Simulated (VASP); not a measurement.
# Timings for CuGePSe: PBE and HSE06

The system is a crystal of composition CuGePSe. A run at the HSE06 level (4 atoms, 2×2×2 k mesh) needed 33 min in VASP, with 1 MPI rank on an AMD EPYC 9R14 (Zen 4).

Cell: 4 atoms, space group R3m, edges of 6.756 Å, angles of 33.6°, 21.05 Å³ per atom. Single points with forces and stress, run with VASP 6.6.1. Settings: no spin polarisation.
- PBE (plane waves to 600 eV with PAW (Cu, Ge_d, P, Se); 3×3×3 mesh; also fields on a grid): 1.7 min with 1 MPI rank on an AMD EPYC 7R13 (Zen 3); no gap, pressure 1.8 GPa, largest force 0.563 eV/Å
- HSE06 (plane waves to 520 eV with PAW (Cu, Ge_d, P, Se); 2×2×2 mesh): 33 min with 1 MPI rank on an AMD EPYC 9R14 (Zen 4); gap 0.41 eV, pressure 3.2 GPa, largest force 1.085 eV/Å

No ratio is drawn from the two times, since the runs differ in hardware and settings. The forces show that the atoms are well away from equilibrium. The time of HSE06 includes a first step with PBE, which took 34 s. A busy host probably lengthened the run of PBE.

Each step of the HSE06 run was launched with `mpirun -np 1 vasp_std > vasp.out`.

Each time is the wall time of a single run on a host shared with other jobs, which makes it rough. Gaps are read on the k mesh, which can miss the band edges. The 2×2×2 and 3×3×3 meshes are coarse, and a denser one would cost more. Results belong to these settings; their convergence is not shown here.
